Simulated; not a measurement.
Timings for CH3CuF3PS: LDA, CCSD(T) and more

CH3CuF3PS (SMILES C[S][Cu-][P+](F)(F)F) has 10 atoms, and is taken here as neutral and with spin multiplicity 1. A run at the CCSD(T)/def2-SVP level (138 basis functions) finished in 26 s, on 4 threads of an Intel Xeon Platinum 8375C (Ice Lake). Every run below took under a minute.

Neighbour distances include: Cu–S 2.13 Å, Cu–P 2.14 Å, P–F 1.55 Å, C–S 1.82 Å. Single points, computed with an electronic-structure code. Each run used 4 threads of an Intel Xeon Platinum 8375C (Ice Lake).

Method        Basis                       Energy (hartree)  Correlation energy (hartree)  HOMO–LUMO gap (eV)  Dipole (D)  Wall time  Notes
LDA           def2-TZVPP (314 functions)  −2712.22319       –                             2.23                –           2.8 s
BLYP-D4       def2-TZVPP (314 functions)  −2719.93202       –                             2.31                –           4.2 s
B97M-V        def2-TZVPP (314 functions)  −2719.21929       –                             2.63                –           13 s
r²SCAN-D4     def2-TZVPP (314 functions)  −2719.65557       –                             2.65                3.45        7.5 s      also forces
CAM-B3LYP-D4  def2-TZVPP (314 functions)  −2719.89763       –                             6.34                –           8.0 s
HSE06-D4      def2-TZVPP (314 functions)  −2718.98274       –                             3.31                –           8.5 s
PBE0-D4       def2-TZVPP (314 functions)  −2719.01431       –                             4.08                –           6.5 s
B2PLYP        def2-TZVPP (314 functions)  −2719.13735       –                             –                   –           14 s       23 frozen orbitals
MP2           def2-TZVPP (314 functions)  −2717.24101       −1.79531                      –                   –           10 s       23 frozen orbitals
RPA@PBE       def2-TZVPP (314 functions)  −2717.90557       −2.59659                      –                   –           14 s       23 frozen orbitals
CCSD(T)       def2-SVP (138 functions)    −2715.80339       −1.31209                      –                   –           26 s       23 frozen orbitals

With matching settings and hardware, B2PLYP/def2-TZVPP took about 5.1 times as long as LDA/def2-TZVPP, MP2/def2-TZVPP about 3.6 times and RPA@PBE/def2-TZVPP about 5.1 times. No ratio to LDA/def2-TZVPP is drawn for r²SCAN-D4/def2-TZVPP or CCSD(T)/def2-SVP, since the runs differ in settings.

The CCSD(T)/def2-SVP run was launched with:
    dft run in.yaml --threads 4 --pin off --events-out ev --progress --plain --max-ram 11315MiB

Times are wall-clock times, each measured once on a shared host, where other jobs can slow it. The program was a development build of December 2026, and later builds may differ in speed. Unless noted, its times include a search for a lower state from other starts. The results hold for the settings shown, and need not be converged.
